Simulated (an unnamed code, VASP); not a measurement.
# What r²SCAN cost for In3AlN4

The system is a crystal of composition In3AlN4. A relaxation of cell and atoms at the r²SCAN level (8 atoms, 4×4×4 k mesh) took 24 s in the unnamed code, on 2 threads of an Arm Neoverse V1.

Starting cell: 8 atoms, space group P-43m, edges of 4.685 Å, angles of 90°, 12.85 Å³ per atom. Relaxation of cell and atoms, computed with the unnamed code. Settings: plane waves to 500 eV with PAW; a 4×4×4 k mesh; no spin polarisation. r²SCAN took 24 s on 2 threads of an Arm Neoverse V1. Result: relaxed volume 14.12 Å³/atom, gap 0.85 eV.

Starting cell: 8 atoms, space group P1, edges of 3.452, 3.473 and 9.785 Å, angles of 88.4°, 87.3° and 90.9°, 14.64 Å³ per atom. Relaxation of cell and atoms, computed with VASP 6.6.1. Settings: plane waves to 600 eV with PAW (Al, In_d, N); a 6×6×2 k mesh; no spin polarisation; PBE. Result: relaxed volume 14.55 Å³/atom, gap 0.14 eV.

The r²SCAN run was launched with `dft run input.yaml --threads 2 --pin off --max-ram 5120MiB --backend cpu --events-out ev --progress --plain --runs-dir out`.

Each time is the wall time of a single run on a host shared with other jobs, which makes it rough. The unnamed code was a development build of December 2026, and later builds may differ in speed. Gaps are read on the k mesh, which can miss the band edges. The results hold for the settings shown, and need not be converged.
